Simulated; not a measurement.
Timings for C4H6N2SSe: HF and r²SCAN

C4H6N2SSe (SMILES C[Se]Cc1cnsn1) has 14 atoms, and is taken here as neutral and with spin multiplicity 1. A run at the r²SCAN-D4/def2-SVP level (164 basis functions) took 2.7 s, on 4 threads of an Arm Neoverse V2.

Neighbour distances include: C–Se 1.95 to 1.99 Å, N–S 1.62 Å, C–N 1.31 to 1.32 Å, C–C 1.42 to 1.48 Å. Single points, computed with an electronic-structure code. Hardware for each run: 4 threads of an Arm Neoverse V2.

Method     Basis                     Energy (hartree)  Wall time  Notes
r²SCAN-D4  def2-SVP (164 functions)  −3064.46563       2.7 s      no search from other starts
HF         STO-3G (63 functions)     −3027.30362       0.32 s

No cost ratio is given, since the runs differ in settings.

The r²SCAN-D4/def2-SVP run was launched with:
    dft run input.yaml --threads 4 --pin off --max-ram 7830MiB --events-out events.jsonl --progress --plain --runs-dir runs

Times are wall-clock times, each measured once on a shared host, where other jobs can slow it. The times of the program are those of a development build of December 2026. Unless noted, its times include a search for a lower state from other starts. The results hold for the settings shown, and need not be converged.
